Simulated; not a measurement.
# C4H11BNP: results and run times by method

C4H11BNP (SMILES BNCC#CC.P) has 18 atoms, and is taken here as neutral and with spin multiplicity 1. A run at the r²SCAN-D4/def2-SVP level (157 basis functions) needed 2.1 s, on 4 threads of an Arm Neoverse V1.

Neighbour distances include: C–N 1.45 Å, C–C 1.20 to 1.46 Å, B–N 1.38 Å, P–H 1.39 Å. No bond of normal length joins C4H8BN and PH3, which come within 2.59 Å. Single points, run with an electronic-structure code. Each run used 4 threads of an Arm Neoverse V1.

| Method | Basis | Energy (hartree) | Wall time | Notes |
| --- | --- | --- | --- | --- |
| r²SCAN-D4 | def2-SVP (157 functions) | −579.47858 | 2.1 s | no search from other starts |
| HF | STO-3G (50 functions) | −570.98708 | 0.22 s |  |

No cost ratio is given, since the runs differ in settings.

The r²SCAN-D4/def2-SVP run was launched with `dft run input.yaml --threads 4 --pin off --max-ram 7830MiB --events-out events.jsonl --progress --plain --runs-dir runs`.

Each time is the wall time of a single run on a shared host, where other jobs can slow it. The program was a development build of December 2026, and later builds may differ in speed. Unless noted, its times include a search for a lower state from other starts. Results belong to these settings; their convergence is not shown here.
